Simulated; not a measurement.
# C4H2Mg at 3 levels of theory: results, times and hardware

C4H2Mg has 7 atoms, and is taken here as neutral and with spin multiplicity 1. A run at the CCSD(T)/def2-SVP level (84 basis functions) needed 7.2 s, on 1 thread of an Intel Xeon 6975P-C (Granite Rapids). Every run below took under ten seconds.

Neighbour distances: Mg–C 2.24 to 2.34 Å, C–C 1.29 to 1.33 Å, C–H 1.09 Å. Single points, computed with an electronic-structure code. Hardware for each run: 1 thread of an Intel Xeon 6975P-C (Granite Rapids).

| Method | Basis | Energy (hartree) | Correlation energy (hartree) | Wall time | Notes |
| --- | --- | --- | --- | --- | --- |
| MP2 | def2-TZVPP (184 functions) | −352.95424 | −0.83652 | 6.6 s | 5 frozen orbitals |
| CCSD(T) | def2-SVP (84 functions) | −352.48551 | −0.61760 | 7.2 s | 5 frozen orbitals |

No ratio is drawn from the two times, since the runs differ in settings.

Another geometry was used too. Neighbour distances: Mg–C 2.29 to 2.51 Å, C–C 1.26 to 1.33 Å, C–H 1.08 Å. Single point, run with an electronic-structure code. Settings: def2-SVP (84 functions); no search from other starts. r²SCAN-D4 took 1.6 s on 1 thread of an Intel Xeon 6975P-C (Granite Rapids). Result: energy −353.24175 hartree.

The CCSD(T)/def2-SVP run was launched with `dft run input.yaml --threads 1 --pin off --max-ram 2610MiB --events-out events.jsonl --progress --plain --runs-dir runs`.

Times are wall-clock times, each measured once on a shared host, where other jobs can slow it. The program was a development build of December 2026, and later builds may differ in speed. Unless noted, its times include a search for a lower state from other starts. Results belong to these settings; their convergence is not shown here.
